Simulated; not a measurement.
# How long does CCSD(T) take for C2H5BN?

C2H5BN has 9 atoms, and is taken here with a charge of +1 and with spin multiplicity 1. A run at the CCSD(T)/def2-TZVPP level (194 basis functions) needed 16 s, on 2 threads of an Intel Xeon 6975P-C (Granite Rapids). Every run below took under a minute.

Neighbour distances include: C–N 1.14 Å, B–N 1.51 Å, B–C 1.52 Å, C–H 1.08 to 1.11 Å. Single points, run with an electronic-structure code. Settings: def2-TZVPP (194 functions). Each run used 2 threads of an Intel Xeon 6975P-C (Granite Rapids).

| Method | Energy (hartree) | Correlation energy (hartree) | HOMO–LUMO gap (eV) | Wall time | Notes |
| --- | --- | --- | --- | --- | --- |
| PBE-D4 | −158.36669 | – | – | 1.0 s |  |
| r²SCAN-D4 | −158.48306 | – | – | 1.6 s |  |
| B3LYP-D4 | −158.60024 | – | – | 1.3 s |  |
| PBE0-D4 | −158.38275 | – | 6.75 | 1.3 s |  |
| ωB97M-V | −158.51016 | – | – | 3.5 s |  |
| CCSD(T) | −158.23454 | −0.65353 | – | 16 s | 4 frozen orbitals |

With matching settings and hardware, r²SCAN-D4 took about 1.6 times as long as PBE-D4, ωB97M-V about 3.5 times and CCSD(T) about 16 times.

The CCSD(T) run was launched with `dft run in.yaml --threads 2 --pin off --events-out ev --progress --plain --max-ram 4352MiB`.

Each time is the wall time of a single run on a shared host, where other jobs can slow it. The program was a development build of December 2026, and later builds may differ in speed. Unless noted, its times include a search for a lower state from other starts. The results hold for the settings shown, and need not be converged.
